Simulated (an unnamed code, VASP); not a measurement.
NaCu3Se2: PBEsol and r²SCAN

The system is a crystal of composition NaCu3Se2. A relaxation of cell and atoms at the r²SCAN+rVV10 level (6 atoms, 6×6×4 k mesh) finished in 1.8 h in VASP, with 1 MPI rank on an Intel Xeon (Emerald Rapids).

Starting cell: 6 atoms, space group P-3m1, edges of 5.059, 5.059 and 5.920 Å, angles of 90°, 90° and 120°, 21.87 Å³ per atom. Relaxation of cell and atoms, run with VASP 6.6.1. Settings: plane waves to 660 eV with PAW (Cu, Na_pv, Se); a 6×6×4 k mesh; no spin polarisation. r²SCAN+rVV10 took 1.8 h with 1 MPI rank on an Intel Xeon (Emerald Rapids). Result: relaxed volume 21.94 Å³/atom, gap 0.86 eV.

The time of r²SCAN+rVV10 includes a first relaxation with PBE, which took 30 min.

Starting cell: 6 atoms, space group P1, edges of 5.002, 5.035 and 5.916 Å, angles of 90.6°, 90.3° and 120°, 21.51 Å³ per atom. Relaxation of cell and atoms, run with the unnamed code. Further output: fields on a grid. Settings: plane waves to 420 eV with PAW; a 6×6×4 k mesh; no spin polarisation; PBEsol. Result: relaxed volume 21.84 Å³/atom, gap 0.59 eV.

Each step of the r²SCAN+rVV10 run was launched with:
    mpirun -np 1 vasp_std > vasp.out

Times are wall-clock times, each measured once on a shared host, where other jobs can slow it. Gaps are read on the k mesh, which can miss the band edges. The results hold for the settings shown, and need not be converged.
